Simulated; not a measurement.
The cost of calculations on Ge10Cl2

The system is a slab of composition Ge10Cl2. A run at the HSE06 level (12 atoms, 6×6×1 k mesh) took 4.5 min, on 2 threads of an Intel Xeon 6975P-C (Granite Rapids). Every run below took under ten minutes.

Cell: 12 atoms, edges of 4.074, 4.074 and 32.476 Å, angles of 90°, 90° and 120°. Single points with fields on a grid, computed with an electronic-structure code. Settings: plane waves to 420 eV with PAW; no spin polarisation. Hardware for each run: 2 threads of an Intel Xeon 6975P-C (Granite Rapids).

Method  k mesh   Gap (eV)  Wall time  Notes
PBE     12×12×1  none      24 s       also forces
HSE06   6×6×1    0.66      4.5 min

No cost ratio is given, since the runs differ in settings.

Another structure of this composition, at the start: 12 atoms, edges of 3.998, 3.998 and 32.212 Å, angles of 90°, 90° and 120°. Relaxation of the atoms, run with an electronic-structure code. Further output: fields on a grid. Settings: plane waves to 500 eV with PAW (an earlier set); a 9×9×1 k mesh; no spin polarisation. r²SCAN+rVV10 took 5.6 min on 2 threads of an Intel Xeon 6975P-C (Granite Rapids). Result: gap 0.54 eV.

The HSE06 run was launched with:
    dft run input.yaml --threads 2 --pin off --max-ram 5120MiB --backend cpu --events-out ev --progress --plain --runs-dir out

Each time is the wall time of a single run on a shared host, where other jobs can slow it. The times of the program are those of a development build of December 2026. Gaps lie between the cell's highest filled and lowest empty level on the k mesh. Results belong to these settings; their convergence is not shown here.
